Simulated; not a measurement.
How long does CCSD(T) take for C3H7O2?

C3H7O2 (SMILES CC[C](O)O) has 12 atoms, and is taken here as neutral and with spin multiplicity 2. A run at the CCSD(T)/def2-SVP level (105 basis functions) needed 41 s, on 2 threads of an Arm Neoverse V1. Every run below took under a minute.

Neighbour distances: C–O 1.36 to 1.38 Å, C–C 1.50 to 1.53 Å, O–H 0.96 to 0.97 Å, C–H 1.10 Å. Single points, run with an electronic-structure code. Settings: unrestricted. Hardware for each run: 2 threads of an Arm Neoverse V1.

Method   Basis                       Energy (hartree)  Correlation energy (hartree)  Dipole (D)  Wall time  Notes
PBE0     def2-TZVPD (254 functions)  −268.73583        –                             1.42        13 s       also forces
MP2      def2-TZVPP (253 functions)  −268.44691        −0.97043                      –           8.4 s      5 frozen orbitals
CCSD(T)  def2-SVP (105 functions)    −268.00490        −0.84340                      –           41 s       5 frozen orbitals

No ratio to PBE0/def2-TZVPD is drawn for MP2/def2-TZVPP or CCSD(T)/def2-SVP, since the runs differ in settings.

Another geometry was used too. Neighbour distances: C–O 1.37 to 1.39 Å, C–C 1.50 to 1.54 Å, O–H 0.96 Å, C–H 1.09 Å. Single point, computed with an electronic-structure code. Settings: def2-SVP (105 functions); unrestricted; no search from other starts. r²SCAN-D4 took 3.6 s on 2 threads of an Arm Neoverse V1. Result: energy −268.57505 hartree.

The CCSD(T)/def2-SVP run was launched with:
    dft run input.yaml --threads 2 --pin off --max-ram 4350MiB --events-out events.jsonl --progress --plain --runs-dir runs

Times are wall-clock times, each measured once on a shared host, where other jobs can slow it. The times of the program are those of a development build of December 2026. Unless noted, its times include a search for a lower state from other starts. Results belong to these settings; their convergence is not shown here.
